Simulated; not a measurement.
# Si5H9: results and run times by method

Si5H9 has 14 atoms, and is taken here as neutral and with spin multiplicity 2. A run at the CCSD(T)/def2-TZVPP level (336 basis functions) needed 58 s, on one NVIDIA H100 GPU and 1 thread of an AMD EPYC 7R13 (Zen 3).

Neighbour distances: Si–Si 2.34 to 2.37 Å, Si–H 1.50 Å. Single points, computed with an electronic-structure code. Settings: unrestricted. Hardware for each run: one NVIDIA H100 GPU and 1 thread of an AMD EPYC 7R13 (Zen 3).

| Method | Basis | Energy (hartree) | Correlation energy (hartree) | Wall time | Notes |
| --- | --- | --- | --- | --- | --- |
| PBE | def2-TZVP (239 functions) | −1452.12601 | – | 5.5 s |  |
| r²SCAN | def2-TZVP (239 functions) | −1452.75262 | – | 6.5 s |  |
| B3LYP | def2-TZVP (239 functions) | −1452.98736 | – | 6.0 s |  |
| PBE0 | def2-TZVP (239 functions) | −1452.27556 | – | 8.5 s |  |
| ωB97M-V | def2-TZVP (239 functions) | −1452.74271 | – | 16 s |  |
| B2PLYP | def2-TZVP (239 functions) | −1452.25040 | – | 8.0 s | 25 frozen orbitals |
| MP2 | def2-QZVPP (620 functions) | −1450.60100 | −0.63732 | 11 s | 25 frozen orbitals |
| CCSD(T) | def2-TZVPP (336 functions) | −1450.63744 | −0.71695 | 58 s | 25 frozen orbitals |

No ratio to PBE/def2-TZVP is drawn for the higher levels, because of different settings or searches for a lower state.

Another geometry was used too. Neighbour distances: Si–Si 2.34 to 2.36 Å, Si–H 1.50 Å. Single points, computed with an electronic-structure code. Settings: def2-SVP (135 functions); unrestricted. Each run used 8 threads of an Arm Neoverse V1.

| Method | Energy (hartree) | Correlation energy (hartree) | Wall time | Notes |
| --- | --- | --- | --- | --- |
| PBE | −1451.62018 | – | 1.6 s |  |
| HF | −1449.41356 | – | 1.2 s |  |
| RPA@PBE | −1450.30957 | −0.95496 | 2.2 s | 25 frozen orbitals |

No ratio to PBE is drawn for RPA@PBE, because of searches for a lower state.

The CCSD(T)/def2-TZVPP run was launched with `dft run in.yaml --threads 1 --pin off --events-out ev --progress --plain --max-ram 15360MiB --backend cuda --devices 0, --max-vram 18GiB`.

Times are wall-clock times, each measured once on a host shared with other jobs, which makes it rough. Other jobs may have used the GPU too. The times of the program are those of a development build of December 2026. Unless noted, its times include a search for a lower state from other starts. The results hold for the settings shown, and need not be converged.
